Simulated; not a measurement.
# CH6ClSi2 at 2 levels of theory: results, times and hardware

CH6ClSi2 (SMILES [CH2][SiH]([SiH3])Cl) has 10 atoms, and is taken here as neutral and with spin multiplicity 2. A run at the r²SCAN-D4/def2-SVP level (98 basis functions) needed 2.2 s, on 2 threads of an Intel Xeon 6975P-C (Granite Rapids).

Neighbour distances include: Si–Cl 2.04 Å, Si–Si 2.35 Å, Si–C 1.82 Å, Si–H 1.46 to 1.47 Å. Single points, computed with an electronic-structure code. Settings: unrestricted. Each run used 2 threads of an Intel Xeon 6975P-C (Granite Rapids).

| Method | Basis | Energy (hartree) | Wall time | Notes |
| --- | --- | --- | --- | --- |
| r²SCAN-D4 | def2-SVP (98 functions) | −1080.42252 | 2.2 s | no search from other starts |
| HF | STO-3G (38 functions) | −1066.71455 | 0.16 s |  |

No cost ratio is given, since the runs differ in settings.

The r²SCAN-D4/def2-SVP run was launched with `dft run input.yaml --threads 2 --pin off --max-ram 4350MiB --events-out events.jsonl --progress --plain --runs-dir runs`.

Times are wall-clock times, each measured once on a shared host, where other jobs can slow it. The times of the program are those of a development build of December 2026. Unless noted, its times include a search for a lower state from other starts. The results hold for the settings shown, and need not be converged.
